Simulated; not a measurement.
# How long does r²SCAN take for B2N2H6F2?

B2N2H6F2 (SMILES [NH2+]=[BH-][NH2+][BH-](F)F) has 12 atoms, and is taken here as neutral and with spin multiplicity 1. A run at the r²SCAN-D4/def2-SVP level (114 basis functions) finished in 3.6 s, on 2 threads of an Arm Neoverse N1.

Neighbour distances: B–F 1.37 to 1.38 Å, B–N 1.37 to 1.70 Å, N–H 1.00 to 1.02 Å, B–H 1.17 to 1.19 Å. Single points, computed with an electronic-structure code. Each one ran with 2 threads of an Arm Neoverse N1.
- r²SCAN-D4 (def2-SVP, 114 functions; no search from other starts): 3.6 s; energy −362.25285 hartree, HOMO–LUMO gap 6.35 eV
- HF (STO-3G, 36 functions): 0.28 s; energy −355.97938 hartree

No cost ratio is given, since the runs differ in settings.

The r²SCAN-D4/def2-SVP run was launched with `dft run input.yaml --threads 2 --pin off --max-ram 5220MiB --events-out events.jsonl --progress --plain --runs-dir runs`.

Each time is the wall time of a single run on a shared host, where other jobs can slow it. The times of the program are those of a development build of December 2026. Unless noted, its times include a search for a lower state from other starts. The results hold for the settings shown, and need not be converged.
